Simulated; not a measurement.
The cost of calculations on C3H8OSi

C3H8OSi (SMILES CC[SiH]1CO1) has 13 atoms, and is taken here as neutral and with spin multiplicity 1. A run at the CCSD(T)/def2-TZVPP level (278 basis functions) needed 3.6 min, on 4 threads of an Arm Neoverse V1. Every run below took under five minutes.

Neighbour distances include: Si–O 1.66 Å, Si–C 1.81 to 1.86 Å, C–O 1.48 Å, C–C 1.53 Å. Single points, computed with an electronic-structure code. Hardware for each run: 4 threads of an Arm Neoverse V1.

Method      Basis                       Energy (hartree)  Correlation energy (hartree)  HOMO–LUMO gap (eV)  Dipole (D)  Wall time  Notes
LDA         def2-TZVPP (278 functions)  −481.09995        –                             5.20                –           1.4 s
revPBE-D4   def2-TZVPP (278 functions)  −483.83552        –                             5.30                –           2.2 s
B97M-V      def2-TZVPP (278 functions)  −483.83559        –                             5.74                –           9.5 s
r²SCAN-D4   def2-TZVPP (278 functions)  −483.79271        –                             5.81                2.26        5.0 s      also forces
HSE06-D4    def2-TZVPP (278 functions)  −483.56728        –                             6.60                –           3.5 s
PBE0-D4     def2-TZVPP (278 functions)  −483.58523        –                             7.38                –           3.2 s
r²SCAN0-D4  def2-TZVPP (278 functions)  −483.76664        –                             7.73                –           5.5 s
PBE-QIDH    def2-TZVPP (278 functions)  −483.46540        –                             –                   –           6.5 s      9 frozen orbitals
MP2         def2-QZVPP (538 functions)  −483.08550        −0.93727                      –                   –           30 s       9 frozen orbitals
RPA@PBE     def2-TZVPP (278 functions)  −483.52856        −1.45715                      –                   –           6.0 s      9 frozen orbitals
CCSD(T)     def2-TZVPP (278 functions)  −483.08826        −0.95866                      –                   –           3.6 min    9 frozen orbitals

At the same numerical settings on the same kind of machine, PBE-QIDH/def2-TZVPP took about 4.7 times as long as LDA/def2-TZVPP, RPA@PBE/def2-TZVPP about 4.3 times and CCSD(T)/def2-TZVPP about 150 times. No ratio to LDA/def2-TZVPP is drawn for r²SCAN-D4/def2-TZVPP or MP2/def2-QZVPP, since the runs differ in settings.

The CCSD(T)/def2-TZVPP run was launched with:
    dft run in.yaml --threads 4 --pin off --events-out ev --progress --plain --max-ram 10444MiB

Times are wall-clock times, each measured once on a shared host, where other jobs can slow it. The times of the program are those of a development build of December 2026. Unless noted, its times include a search for a lower state from other starts. The results hold for the settings shown, and need not be converged.
